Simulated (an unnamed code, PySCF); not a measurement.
# The cost of calculations on C3H3ClF2O

C3H3ClF2O (SMILES FC(F)(Cl)C1CO1) has 10 atoms, and is taken here as neutral and with spin multiplicity 1. An NMR calculation at the B3LYP/pcSseg-1 level (141 basis functions) needed 10 s in PySCF, on 1 thread of an Arm Neoverse V1.

Neighbour distances include: C–Cl 1.77 Å, C–F 1.34 Å, C–O 1.39 to 1.41 Å, C–C 1.46 to 1.51 Å. NMR calculations, run with PySCF 2.14.0 (with in-house routines). Settings: pcSseg-1 (141 functions); density fitting. Each run used 1 thread of an Arm Neoverse V1.

| Method | Mean C shielding (ppm) | Mean H shielding (ppm) | HOMO–LUMO gap (eV) | Wall time |
| --- | --- | --- | --- | --- |
| LDA | 97.1 | 28.00 | 6.13 | 13 s |
| B97-D | 100.3 | 28.66 | 6.36 | 16 s |
| B3LYP | 100.5 | 28.65 | 8.52 | 10 s |
| B97-2 | 107.3 | 28.65 | 8.73 | 10 s |
| PBE0 | 107.4 | 28.54 | 9.11 | 9.8 s |

On like hardware and at like settings, PBE0 took about 0.73 times as long as LDA. A ratio under one can come from fewer iterations or a quieter host.

Another geometry was used too. Neighbour distances include: C–Cl 1.78 Å, C–F 1.34 to 1.35 Å, C–O 1.38 to 1.40 Å, C–C 1.47 to 1.52 Å. Single point, run with the unnamed code. Settings: def2-SVP (117 functions); no search from other starts. r²SCAN-D4 result: energy −850.52809 hartree.

The r²SCAN-D4/def2-SVP run was launched with `dft run input.yaml --threads 2 --pin off --max-ram 4350MiB --events-out events.jsonl --progress --plain --runs-dir runs`.

Each time is the wall time of a single run on a shared host, where other jobs can slow it. The unnamed code was a development build of December 2026. Results belong to these settings; their convergence is not shown here.
